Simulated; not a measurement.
# The cost of calculations on C3H7BeBr

C3H7BeBr (SMILES CC[CH2][Be][Br]) has 12 atoms, and is taken here as neutral and with spin multiplicity 1. A run at the CCSD(T)/def2-SVP level (118 basis functions) took 23 s, on 2 threads of an Arm Neoverse V2. Every run below took under a minute.

Neighbour distances: Be–Br 1.97 Å, C–C 1.53 to 1.54 Å, Be–C 1.68 Å, C–H 1.11 to 1.12 Å. Single points, computed with an electronic-structure code. Hardware for each run: 2 threads of an Arm Neoverse V2.
- PBE0 (def2-TZVPD, 253 functions; also forces): 12 s; energy −2707.07454 hartree, HOMO–LUMO gap 7.75 eV, dipole 1.34 D
- MP2 (def2-TZVPP, 258 functions; 12 frozen orbitals): 7.8 s; energy −2705.72296 hartree, correlation energy −0.87001 hartree
- CCSD(T) (def2-SVP, 118 functions; 12 frozen orbitals): 23 s; energy −2705.15368 hartree, correlation energy −0.76012 hartree

No ratio to PBE0/def2-TZVPD is drawn for MP2/def2-TZVPP or CCSD(T)/def2-SVP, since the runs differ in settings.

Another geometry was used too. Neighbour distances: Be–Br 1.95 Å, C–C 1.53 to 1.54 Å, Be–C 1.73 Å, C–H 1.09 to 1.10 Å. Single point, run with an electronic-structure code. Settings: def2-SVP (118 functions); no search from other starts. r²SCAN-D4 took 2.4 s on 2 threads of an Arm Neoverse V2. Result: energy −2706.99313 hartree.

The CCSD(T)/def2-SVP run was launched with `dft run input.yaml --threads 2 --pin off --max-ram 4350MiB --events-out events.jsonl --progress --plain --runs-dir runs`.

Times are wall-clock times, each measured once on a host shared with other jobs, which makes it rough. The program was a development build of December 2026, and later builds may differ in speed. Unless noted, its times include a search for a lower state from other starts. The results hold for the settings shown, and need not be converged.
